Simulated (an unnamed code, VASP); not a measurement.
# The cost of calculations on Nb8N8

The system is a slab of composition Nb8N8. A relaxation of the atoms at the r²SCAN+rVV10 level (16 atoms, 16×12×1 k mesh) took 20 min in the unnamed code, on 4 threads of an Intel Xeon Platinum 8259CL (Cascade Lake).

Starting cell: 16 atoms, edges of 3.114, 4.404 and 24.899 Å, angles of 90°. Relaxation of the atoms, computed with the unnamed code. Further output: fields on a grid. Settings: plane waves to 500 eV with PAW (an earlier set); a 16×12×1 k mesh; no spin polarisation. r²SCAN+rVV10 took 20 min on 4 threads of an Intel Xeon Platinum 8259CL (Cascade Lake). Result: no gap.

Another structure of this composition: 16 atoms, edges of 3.097, 4.380 and 24.841 Å, angles of 90°. Single point with forces and stress, run with VASP 6.6.1. Settings: plane waves to 520 eV with PAW (N, Nb_sv); a 12×10×1 k mesh; no spin polarisation; PBEsol, with 1 MPI rank on an Intel Xeon (Emerald Rapids). Result: no gap, largest force 0.013 eV/Å.

The r²SCAN+rVV10 run was launched with `dft run input.yaml --threads 4 --pin off --max-ram 10240MiB --backend cpu --events-out ev --progress --plain --runs-dir out`.

Each time is the wall time of a single run on a host shared with other jobs, which makes it rough. The unnamed code was a development build of December 2026, and later builds may differ in speed. Results belong to these settings; their convergence is not shown here.
